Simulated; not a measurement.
# The cost of calculations on C6H5F3O

C6H5F3O (SMILES C=CC=C(C=O)C(F)(F)F) has 15 atoms, and is taken here as neutral and with spin multiplicity 1. A run at the CCSD(T)/def2-SVP level (165 basis functions) took 2.3 min, on 2 threads of an Intel Xeon Platinum 8488C (Sapphire Rapids). Every run below took under five minutes.

Neighbour distances: C–F 1.34 to 1.35 Å, C–O 1.21 Å, C–C 1.35 to 1.51 Å, C–H 1.09 to 1.12 Å. Single points, computed with an electronic-structure code. Each one ran with 2 threads of an Intel Xeon Platinum 8488C (Sapphire Rapids).
- MP2 (def2-TZVPP, 380 functions; 10 frozen orbitals): 24 s; energy −605.42343 hartree, correlation energy −1.91013 hartree
- CCSD(T) (def2-SVP, 165 functions; 10 frozen orbitals): 2.3 min; energy −604.39913 hartree, correlation energy −1.60497 hartree

No ratio is drawn from the two times, since the runs differ in settings.

Another geometry was used too. Neighbour distances: C–F 1.34 Å, C–O 1.20 Å, C–C 1.33 to 1.51 Å, C–H 1.08 to 1.11 Å. Single point, computed with an electronic-structure code. Settings: def2-SVP (165 functions); no search from other starts. r²SCAN-D4 took 2.9 s on 2 threads of an Intel Xeon Platinum 8488C (Sapphire Rapids). Result: energy −605.60866 hartree, HOMO–LUMO gap 2.93 eV.

The CCSD(T)/def2-SVP run was launched with `dft run input.yaml --threads 2 --pin off --max-ram 5220MiB --events-out events.jsonl --progress --plain --runs-dir runs`.

Each time is the wall time of a single run on a host shared with other jobs, which makes it rough. The times of the program are those of a development build of December 2026. Unless noted, its times include a search for a lower state from other starts. Results belong to these settings; their convergence is not shown here.
